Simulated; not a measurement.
How long does CCSD(T) take for AlGeSiHF2?

AlGeSiHF2 has 6 atoms, and is taken here as neutral and with spin multiplicity 1. A run at the CCSD(T)/def2-SVP level (101 basis functions) needed 8.7 s, on 1 thread of an Intel Xeon 6975P-C (Granite Rapids). Every run below took under a minute.

Neighbour distances include: Ge–Si 2.32 Å, Al–Ge 2.90 Å, Al–Si 2.47 Å, Al–F 1.68 Å. Single points, run with an electronic-structure code. Each run used 1 thread of an Intel Xeon 6975P-C (Granite Rapids).

Method   Basis                       Energy (hartree)  Correlation energy (hartree)  HOMO–LUMO gap (eV)  Dipole (D)  Wall time  Notes
PBE0     def2-TZVPD (229 functions)  −2808.75920       –                             3.09                3.21        11 s       also forces
MP2      def2-TZVPP (208 functions)  −2806.81641       −0.92543                      –                   –           7.8 s      21 frozen orbitals
CCSD(T)  def2-SVP (101 functions)    −2805.96137       −0.78031                      –                   –           8.7 s      21 frozen orbitals

No ratio to PBE0/def2-TZVPD is drawn for MP2/def2-TZVPP or CCSD(T)/def2-SVP, since the runs differ in settings.

The CCSD(T)/def2-SVP run was launched with:
    dft run input.yaml --threads 1 --pin off --max-ram 2610MiB --events-out events.jsonl --progress --plain --runs-dir runs

Times are wall-clock times, each measured once on a shared host, where other jobs can slow it. The times of the program are those of a development build of December 2026. Unless noted, its times include a search for a lower state from other starts. The results hold for the settings shown, and need not be converged.
